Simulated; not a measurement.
Al2NH7O at 2 levels of theory: results, times and hardware

Al2NH7O has 11 atoms, and is taken here as neutral and with spin multiplicity 1. A geometry optimisation at the CAM-B3LYP-D4/def2-SVP level (99 basis functions) took 14 s, on 4 threads of an Arm Neoverse V2. Every run below took under a minute.

Neighbour distances at the start: Al–O 1.69 to 1.75 Å, Al–H 1.58 Å, N–H 1.02 to 1.04 Å. No bond of normal length joins Al2H4O and NH3, which come within 2.22 Å. Geometry optimisation, computed with an electronic-structure code. Settings: def2-SVP (99 functions). CAM-B3LYP-D4 took 14 s on 4 threads of an Arm Neoverse V2. Result: energy −618.87162 hartree, dipole 5.51 D.

Neighbour distances at the start: Al–O 1.68 to 1.75 Å, Al–H 1.58 to 1.60 Å, N–H 1.00 to 1.03 Å. No bond of normal length joins Al2H4O and NH3, which come within 2.22 Å. Geometry optimisation, run with an electronic-structure code. Settings: 6-31G* (82 functions). HF took 29 s on 1 thread of an Arm Neoverse V1. Result: energy −617.31258 hartree, dipole 5.51 D.

The CAM-B3LYP-D4/def2-SVP run was launched with:
    dft run input.yaml --threads 4 --pin off --max-ram 5120MiB --backend cpu --events-out ev --progress --plain --runs-dir out

Each time is the wall time of a single run on a host shared with other jobs, which makes it rough. The program was a development build of December 2026, and later builds may differ in speed. Unless noted, its times include a search for a lower state from other starts. The results hold for the settings shown, and need not be converged.
